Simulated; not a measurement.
# PS2 at 10 levels of theory: results, times and hardware

PS2 has 3 atoms, and is taken here with a charge of +1 and with spin multiplicity 5, which need not be its ground state. A run at the CCSD(T)/cc-pVDZ level (54 basis functions) finished in 9.0 s, on 1 thread of an Arm Neoverse V1. Every run below took under a minute.

Neighbour distances: P–S 2.02 Å. Single points, computed with an electronic-structure code. Settings: cc-pVDZ (54 functions). Each run used 1 thread of an Arm Neoverse V1.

| Method | Energy (hartree) | Correlation energy (hartree) | Wall time | Notes |
| --- | --- | --- | --- | --- |
| LDA | −1133.31782 | – | 1.9 s | unrestricted |
| PBE | −1136.83480 | – | 7.0 s | unrestricted |
| r²SCAN | −1137.24585 | – | 16 s | unrestricted |
| HF | −1135.43604 | – | 5.5 s | unrestricted |
| B3LYP | −1137.36907 | – | 3.3 s | unrestricted |
| PBE0 | −1136.91437 | – | 3.7 s | unrestricted |
| ωB97M-V | −1137.24747 | – | 23 s | unrestricted |
| B2PLYP | −1136.91712 | – | 8.0 s | 15 frozen orbitals; unrestricted |
| RPA@PBE | −1135.95527 | −0.56157 | 10 s | 15 frozen orbitals; unrestricted |
| CCSD(T) | −1135.80031 | −0.38114 | 9.0 s | 15 frozen orbitals; restricted open-shell |

No ratio to PBE is drawn for the higher levels, because of different settings or searches for a lower state. The T1 diagnostic reaches 0.073, so coupled cluster is less dependable here than usual.

The CCSD(T) run was launched with `dft run in.yaml --threads 1 --pin off --events-out ev --progress --plain --max-ram 2393MiB`.

Times are wall-clock times, each measured once on a host shared with other jobs, which makes it rough. The times of the program are those of a development build of December 2026. Unless noted, its times include a search for a lower state from other starts. Results belong to these settings; their convergence is not shown here.
